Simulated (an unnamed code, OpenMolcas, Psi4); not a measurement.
# What PBE and CCSD(T) cost for SiN2H5

SiN2H5 (SMILES N[SiH]N) has 8 atoms, and is taken here as neutral and with spin multiplicity 2. A run at the CCSD(T)/def2-SVPD level (104 basis functions) needed 76 s in the unnamed code, on 1 thread of an Arm Neoverse V2.

Neighbour distances: Si–N 1.71 to 1.72 Å, Si–H 1.50 Å, N–H 1.00 to 1.01 Å. Single points, run with the unnamed code. Settings: def2-SVPD (104 functions); unrestricted. Each run used 1 thread of an Arm Neoverse V2.

| Method | Energy (hartree) | Correlation energy (hartree) | Wall time | Notes |
| --- | --- | --- | --- | --- |
| BLYP | −401.79902 | – | 8.4 s |  |
| PBE | −401.55846 | – | 8.4 s |  |
| r²SCAN | −401.75677 | – | 18 s |  |
| HF | −400.59364 | – | 3.9 s |  |
| B3LYP | −401.86893 | – | 11 s |  |
| HSE06 | −401.58312 | – | 12 s |  |
| ωB97M-V | −401.77071 | – | 81 s |  |
| B2PLYP | −401.60928 | – | 12 s | 7 frozen orbitals |
| MP2 | −401.04757 | −0.45392 | 4.2 s | 7 frozen orbitals |
| RPA@PBE | −401.31325 | −0.75086 | 15 s | 7 frozen orbitals |
| CCSD(T) | −401.09531 | −0.50167 | 76 s | 7 frozen orbitals |

No ratio to PBE is drawn for the higher levels, because of different settings or searches for a lower state. MP2 gives 90 % of the correlation energy of CCSD(T).

The geometry is the same as above. Single points, run with Psi4 1.11. Settings: def2-SVPD (104 functions); unrestricted.

| Method | Energy (hartree) | Correlation energy (hartree) | Dipole (D) | Notes |
| --- | --- | --- | --- | --- |
| PBE | −401.55846 | – | 1.13 | also forces |
| TPSS | −401.88240 | – | 1.13 | also forces |
| HF | −400.59364 | – | 0.82 | also forces |
| PBE0 | −401.59540 | – | 1.03 | also forces |
| DSD-PBEP86 | −401.33518 | – | – | 7 frozen orbitals; density fitting for correlation |
| MP2 | −401.04757 | −0.45392 | – | 7 frozen orbitals |
| MP3 | −401.07337 | −0.47973 | – | 7 frozen orbitals |
| CCSD | −401.08023 | −0.48659 | – | 7 frozen orbitals |

MP2 gives 93 % of the correlation energy of CCSD.

The geometry is the same as above. Single points, computed with OpenMolcas 26.06. Settings: def2-SVPD (104 functions); unrestricted. Each run used 1 thread of an Arm Neoverse V1.

| Method | Energy (hartree) | Dipole (D) | Notes |
| --- | --- | --- | --- |
| PBE | −401.55846 | 1.13 | also forces |
| r²SCAN | −401.75678 | 1.11 |  |
| HF | −400.59364 | 0.82 | also forces |
| B3LYP | −401.86893 | 1.00 | also forces |

At the same numerical settings on the same kind of machine, B3LYP took about as long as PBE. No ratio to PBE is drawn for r²SCAN, since the runs differ in settings.

The CCSD(T) run was launched with `dft run molecule.yaml --threads 1 --pin off --max-ram 3480MiB --events-out events.jsonl --progress --plain --runs-dir runs`.

Times are wall-clock times, each measured once on a host shared with other jobs, which makes it rough. The times of the unnamed code are those of a development build of December 2026. Unless noted, its times include a search for a lower state from other starts. The results hold for the settings shown, and need not be converged.
